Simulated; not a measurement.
# How long does CCSD(T) take for CuB7?

CuB7 has 8 atoms, and is taken here with a charge of −1 and with spin multiplicity 2. A run at the CCSD(T)/def2-SVPD level (174 basis functions) finished in 3.1 min, on 4 threads of an AMD EPYC 7B13 (Zen 3), building on an earlier run. Every run below took under five minutes.

Neighbour distances: Cu–B 1.97 to 2.65 Å, B–B 1.55 to 1.82 Å. Single points, run with an electronic-structure code. Settings: unrestricted; no search from other starts. Hardware for each run: 4 threads of an AMD EPYC 7B13 (Zen 3).

| Method | Basis | Energy (hartree) | Correlation energy (hartree) | Wall time | Notes |
| --- | --- | --- | --- | --- | --- |
| PBE-D4 | def2-TZVPD (307 functions) | −1813.89035 | – | 25 s | started from an earlier run; also forces |
| r²SCAN-D4 | def2-TZVPD (307 functions) | −1814.26639 | – | 22 s | started from an earlier run |
| HF | STO-3G (53 functions) | −1790.64018 | – | 2.7 s |  |
| LC-ωPBE | def2-TZVPD (307 functions) | −1813.94161 | – | 31 s | started from an earlier run |
| PBE0-D4 | def2-TZVPD (307 functions) | −1813.89040 | – | 41 s | started from an earlier run |
| r²SCAN0-D4 | def2-TZVPD (307 functions) | −1814.18182 | – | 40 s | started from an earlier run |
| MP2 | def2-TZVPD (307 functions) | −1812.63809 | −1.14426 | 30 s | 16 frozen orbitals; started from an earlier run |
| CCSD(T) | def2-SVPD (174 functions) | −1812.08467 | −0.99210 | 3.1 min | 16 frozen orbitals; started from an earlier run |

No ratio to PBE-D4/def2-TZVPD is drawn for the higher levels, since the runs differ in settings. The highest filled level lies above zero in at least one run, where the extra charge is then held only by the finite basis. ⟨S²⟩ of the unrestricted determinant reaches 2.91, against 0.75 for a pure spin state. The T1 diagnostic reaches 0.063, so coupled cluster is less dependable here than usual.

The CCSD(T)/def2-SVPD run was launched with `dft run in.yaml --threads 4 --pin off --events-out ev --progress --plain --max-ram 4787MiB`.

Times are wall-clock times, each measured once on a host shared with other jobs, which makes it rough. The program was a development build of December 2026, and later builds may differ in speed. The results hold for the settings shown, and need not be converged.
